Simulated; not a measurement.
# C2H3ClF2Si: results and run times by method

C2H3ClF2Si (SMILES C=C(Cl)[SiH](F)F) has 9 atoms, and is taken here as neutral and with spin multiplicity 1. A run at the r²SCAN-D4/def2-SVP level (107 basis functions) took 0.99 s, on 2 threads of an Intel Xeon 6975P-C (Granite Rapids). Every run below took under ten seconds.

Neighbour distances include: C–Cl 1.74 Å, Si–F 1.60 Å, Si–C 1.89 Å, C–C 1.32 Å. Single points, computed with an electronic-structure code. Each run used 2 threads of an Intel Xeon 6975P-C (Granite Rapids).

| Method | Basis | Energy (hartree) | HOMO–LUMO gap (eV) | Wall time | Notes |
| --- | --- | --- | --- | --- | --- |
| r²SCAN-D4 | def2-SVP (107 functions) | −1026.86032 | 5.09 | 0.99 s | no search from other starts |
| HF | STO-3G (41 functions) | −1012.82450 | – | 0.14 s |  |

No ratio is drawn from the two times, since the runs differ in settings.

The r²SCAN-D4/def2-SVP run was launched with `dft run input.yaml --threads 2 --pin off --max-ram 4350MiB --events-out events.jsonl --progress --plain --runs-dir runs`.

Each time is the wall time of a single run on a host shared with other jobs, which makes it rough. The times of the program are those of a development build of December 2026. Unless noted, its times include a search for a lower state from other starts. Results belong to these settings; their convergence is not shown here.
